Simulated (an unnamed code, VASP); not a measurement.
# How long does r²SCAN take for CsPtAs?

The system is a crystal of composition CsPtAs. A relaxation of cell and atoms at the r²SCAN+rVV10 level (6 atoms, 6×6×2 k mesh) needed 2.3 min in the unnamed code, on 2 threads of an Intel Xeon at 2.5 GHz (Skylake/Cascade Lake).

Starting cell: 6 atoms, space group P6_3/mmc, edges of 4.134, 4.134 and 11.746 Å, angles of 90°, 90° and 120°, 28.97 Å³ per atom. Relaxation of cell and atoms, computed with the unnamed code. Settings: plane waves to 500 eV with PAW; a 6×6×2 k mesh; no spin polarisation. r²SCAN+rVV10 took 2.3 min on 2 threads of an Intel Xeon at 2.5 GHz (Skylake/Cascade Lake). Result: relaxed volume 29.25 Å³/atom, no gap.

The cell is the same as at the start above. Single point with forces and stress, computed with VASP 6.6.1. Settings: plane waves to 500 eV with PAW (As, Cs_sv, Pt); a 6×6×2 k mesh; no spin polarisation; PBEsol. Result: no gap, pressure 0.1 GPa.

The r²SCAN+rVV10 run was launched with `dft run input.yaml --threads 2 --pin off --max-ram 2211MiB --backend cpu --events-out ev --progress --plain --runs-dir out`.

Each time is the wall time of a single run on a host shared with other jobs, which makes it rough. The times of the unnamed code are those of a development build of December 2026. The results hold for the settings shown, and need not be converged.
